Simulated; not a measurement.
# Zn32HSe32: results and run times by method

The system is a supercell of composition Zn32HSe32 with a charge of +1 per cell. A run at the HSE06 level (65 atoms, 1×1×1 shifted k mesh) finished in 64 s, on one NVIDIA GB300 GPU and 8 threads of an Arm Neoverse V2. Every run below took under five minutes.

Cell: 65 atoms, edges of 11.267 Å, angles of 90°, 22.00 Å³ per atom. Single points with forces, populations and analysis of states, run with an electronic-structure code. Settings: a 1×1×1 shifted k mesh; no spin polarisation; symmetry off.

| Method | Basis | Gap (eV) | Largest force (eV/Å) | Wall time | Hardware |
| --- | --- | --- | --- | --- | --- |
| PBE | PAW, 420 eV | 2.43 | 0.169 | 12 s | 1 × NVIDIA H100 + 2 threads, AMD EPYC 7R13 (Zen 3) |
| r²SCAN | PAW, 500 eV | 2.85 | 0.459 | 20 s | 1 × NVIDIA H100 + 2 threads, AMD EPYC 7R13 (Zen 3) |
| HSE06 | PAW, 420 eV | 3.50 | 0.631 | 64 s | 1 × NVIDIA GB300 + 8 threads, Arm Neoverse V2 |

No ratio to PBE is drawn for r²SCAN or HSE06, since the runs differ in hardware or settings. From PBE to HSE06 the gap goes from 2.43 to 3.50 eV.

The HSE06 run was launched with `dft run in.yaml --threads 8 --pin off --max-ram 118750MiB --runs-dir r --events-out ev --progress --plain --backend cuda --devices 0,`.

Times are wall-clock times, each measured once on a host shared with other jobs, which makes it rough. Other jobs may have used the GPU too. The program was a development build of December 2026, and later builds may differ in speed. Gaps lie between the cell's highest filled and lowest empty level on the k mesh. The results hold for the settings shown, and need not be converged.
